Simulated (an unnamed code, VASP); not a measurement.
# KNa4Cl5: results and run times by method

The system is a crystal of composition KNa4Cl5. A relaxation of cell and atoms at the r²SCAN+rVV10 level (10 atoms, 6×6×2 k mesh) took 87 min in VASP, with 1 MPI rank on an Intel Xeon (Emerald Rapids).

Starting cell: 10 atoms, space group P4/mmm, edges of 3.502, 3.502 and 17.605 Å, angles of 90°, 21.59 Å³ per atom. Relaxation of cell and atoms, run with VASP 6.6.1. Settings: plane waves to 550 eV with PAW (Cl, K_sv, Na_pv); a 6×6×2 k mesh; no spin polarisation. r²SCAN+rVV10 took 87 min with 1 MPI rank on an Intel Xeon (Emerald Rapids). Result: relaxed volume 21.30 Å³/atom, gap 5.05 eV.

The time of r²SCAN+rVV10 includes a first relaxation with PBE, which took 11 min.

Starting cell: 10 atoms, space group P4/mmm, edges of 3.514, 3.514 and 19.030 Å, angles of 90°, 23.50 Å³ per atom. Relaxation of cell and atoms, run with the unnamed code. Settings: plane waves to 420 eV with PAW; a 6×6×2 k mesh; no spin polarisation. PBEsol result: relaxed volume 21.59 Å³/atom, gap 4.09 eV.

Each step of the r²SCAN+rVV10 run was launched with `mpirun -np 1 vasp_std > vasp.out`.

Times are wall-clock times, each measured once on a host shared with other jobs, which makes it rough. Gaps are read on the k mesh, which can miss the band edges. The results hold for the settings shown, and need not be converged.
